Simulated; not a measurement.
# The cost of calculations on Pd16C3H4O

The system is a slab of composition Pd16C3H4O. A run at the r²SCAN+rVV10 level (24 atoms, 5×5×1 k mesh) took 51 s, on 8 threads of an Intel Xeon Platinum 8488C (Sapphire Rapids).

Cell: 24 atoms, edges of 5.501, 5.501 and 25.738 Å, angles of 90°, 90° and 60°. Single points with forces, run with an electronic-structure code. Settings: a 5×5×1 k mesh; no spin polarisation. Each one ran with 8 threads of an Intel Xeon Platinum 8488C (Sapphire Rapids).

| Method | Basis | Gap (eV) | Largest force (eV/Å) | Wall time |
| --- | --- | --- | --- | --- |
| PBE | PAW, 420 eV | none | 0.358 | 15 s |
| RPBE | PAW, 420 eV | none | 0.555 | 15 s |
| r²SCAN+rVV10 | PAW, 500 eV | none | 0.606 | 51 s |

No ratio to PBE is drawn for r²SCAN+rVV10, since the runs differ in settings.

The r²SCAN+rVV10 run was launched with `dft run input.yaml --threads 8 --pin off --max-ram 20480MiB --backend cpu --events-out ev --progress --plain --runs-dir out`.

Each time is the wall time of a single run on a shared host, where other jobs can slow it. The times of the program are those of a development build of December 2026. Results belong to these settings; their convergence is not shown here.
